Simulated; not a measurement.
# The cost of calculations on AgGaTe2

The system is a crystal of composition AgGaTe2. A run at the HSE06 level (4 atoms, 4×4×2 k mesh) needed 19 s, on 4 threads of an Arm Neoverse V1. Every run below took under a minute.

Cell: 4 atoms, space group P4/mmm, edges of 4.128, 4.128 and 5.823 Å, angles of 90°, 24.80 Å³ per atom. Single points with forces and stress, computed with an electronic-structure code. Settings: plane waves to 420 eV with PAW; no spin polarisation. Each run used 4 threads of an Arm Neoverse V1.
- PBEsol (4×4×4 mesh): 1.5 s; no gap, pressure −2.2 GPa
- HSE06 (4×4×2 mesh): 19 s; no gap, pressure 0.3 GPa

No cost ratio is given, since the runs differ in settings.

The HSE06 run was launched with `dft run input.yaml --threads 4 --pin off --max-ram 3686MiB --backend cpu --events-out ev --progress --plain --runs-dir out`.

Times are wall-clock times, each measured once on a host shared with other jobs, which makes it rough. The times of the program are those of a development build of December 2026. The 4×4×2 mesh is coarse, and a denser one would cost more. The results hold for the settings shown, and need not be converged.
